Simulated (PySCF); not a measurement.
Timings for GdP10: TPSS, B3LYP and more

GdP10 has 11 atoms, and is taken here with a charge of +1 and with spin multiplicity 1. A run at the B3LYP level (213 basis functions) finished in 22 s in PySCF, on 4 threads of an Intel Xeon Platinum 8488C (Sapphire Rapids), building on an earlier run. Every run below took under a minute.

Neighbour distances: Gd–P 3.08 Å, P–P 2.14 Å. Single points with forces, run with PySCF 2.14.0. Settings: Gd lcecp-1-SVP with ECP53, P def2-SVP (213 functions); density fitting; 7 f electrons in the core, outside the multiplicity; started from an earlier run. Each run used 4 threads of an Intel Xeon Platinum 8488C (Sapphire Rapids).

Method     Energy (hartree)  HOMO–LUMO gap (eV)  Wall time
TPSS       −3448.57661       1.40                24 s
B3LYP      −3448.48037       2.57                22 s
CAM-B3LYP  −3448.29070       5.06                34 s
TPSSh      −3448.49696       2.06                28 s

No ratio to TPSS is drawn for B3LYP, CAM-B3LYP or TPSSh, because of a start from an earlier run.

The B3LYP run was launched with:
    OMP_NUM_THREADS=4 python run.py

Times are wall-clock times, each measured once on a host shared with other jobs, which makes it rough. The results hold for the settings shown, and need not be converged.
